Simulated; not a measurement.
# How long does PBE0 take for C3H3AuO?

C3H3AuO has 8 atoms, and is taken here with a charge of −1 and with spin multiplicity 2. A run at the PBE0-D4/def2-TZVPD level (221 basis functions) finished in 13 s, on 4 threads of an Arm Neoverse V1, building on an earlier run. Every run below took under a minute.

Neighbour distances: Au–C 1.99 to 2.03 Å, C–O 1.13 Å, C–C 1.34 Å, C–H 1.10 Å. Single points, run with an electronic-structure code. Settings: def2-TZVPD (221 functions); unrestricted; no search from other starts; core potential; started from an earlier run. Hardware for each run: 4 threads of an Arm Neoverse V1.

| Method | Energy (hartree) | Wall time |
| --- | --- | --- |
| PBE-D4 | −326.98914 | 9.0 s |
| r²SCAN-D4 | −327.12233 | 21 s |
| PBE0-D4 | −326.93664 | 13 s |

No ratio to PBE-D4 is drawn for r²SCAN-D4 or PBE0-D4, because of a start from an earlier run. The highest filled level lies above zero in at least one run, where the extra charge is then held only by the finite basis.

The PBE0-D4 run was launched with `dft run in.yaml --threads 4 --pin off --events-out ev --progress --plain --max-ram 3916MiB`.

Each time is the wall time of a single run on a host shared with other jobs, which makes it rough. The times of the program are those of a development build of December 2026. The results hold for the settings shown, and need not be converged.
